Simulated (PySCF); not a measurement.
What revPBE and PBE0 cost for C8H8O

C8H8O (SMILES OCC1c2ccccc21) has 17 atoms, and is taken here as neutral and with spin multiplicity 1. An NMR calculation at the PBE0/6-31G-J level (140 basis functions) finished in 24 s in PySCF, on 1 thread of an Arm Neoverse V1.

Neighbour distances: C–O 1.41 Å, C–C 1.36 to 1.52 Å, O–H 0.96 Å, C–H 1.08 to 1.10 Å. NMR calculations with field gradients, run with PySCF 2.14.0 (with in-house routines). Settings: density fitting. Hardware for each run: 1 thread of an Arm Neoverse V1.

Method  Basis                      Mean C shielding (ppm)  Mean H shielding (ppm)  HOMO–LUMO gap (eV)  Wall time  Notes
revPBE  6-31++G** (210 functions)  92.2                    26.25                   4.50                33 s       continuum solvent, dichloromethane; also a triplet excitation
PBE0    6-31G-J (140 functions)    83.2                    27.50                   6.69                24 s       continuum solvent, chloroform

No cost ratio is given, since the runs differ in settings.

Times are wall-clock times, each measured once on a host shared with other jobs, which makes it rough. The results hold for the settings shown, and need not be converged.
